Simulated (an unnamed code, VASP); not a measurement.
# How long does r²SCAN take for Sr2Sb3P?

The system is a crystal of composition Sr2Sb3P. A relaxation of cell and atoms at the r²SCAN+rVV10 level (6 atoms, 6×6×4 k mesh) needed 4.8 min in the unnamed code, on 2 threads of an AMD EPYC 7R13 (Zen 3).

Starting cell: 6 atoms, space group P-3m1, edges of 4.865, 4.865 and 8.794 Å, angles of 90°, 90° and 120°, 30.05 Å³ per atom. Relaxation of cell and atoms, computed with the unnamed code. Settings: plane waves to 500 eV with PAW; a 6×6×4 k mesh; no spin polarisation. r²SCAN+rVV10 took 4.8 min on 2 threads of an AMD EPYC 7R13 (Zen 3). Result: relaxed volume 31.61 Å³/atom, no gap.

The cell is the same as at the start above. Single point with forces and stress, computed with VASP 6.6.1. Settings: plane waves to 520 eV with PAW (P, Sb, Sr_sv); a 6×6×2 k mesh; no spin polarisation; PBEsol, with 1 MPI rank on an AMD EPYC 7R13 (Zen 3). Result: no gap, pressure 0.1 GPa.

The r²SCAN+rVV10 run was launched with `dft run input.yaml --threads 2 --pin off --max-ram 29491MiB --backend cpu --events-out ev --progress --plain --runs-dir out`.

Each time is the wall time of a single run on a shared host, where other jobs can slow it. The unnamed code was a development build of December 2026, and later builds may differ in speed. The results hold for the settings shown, and need not be converged.
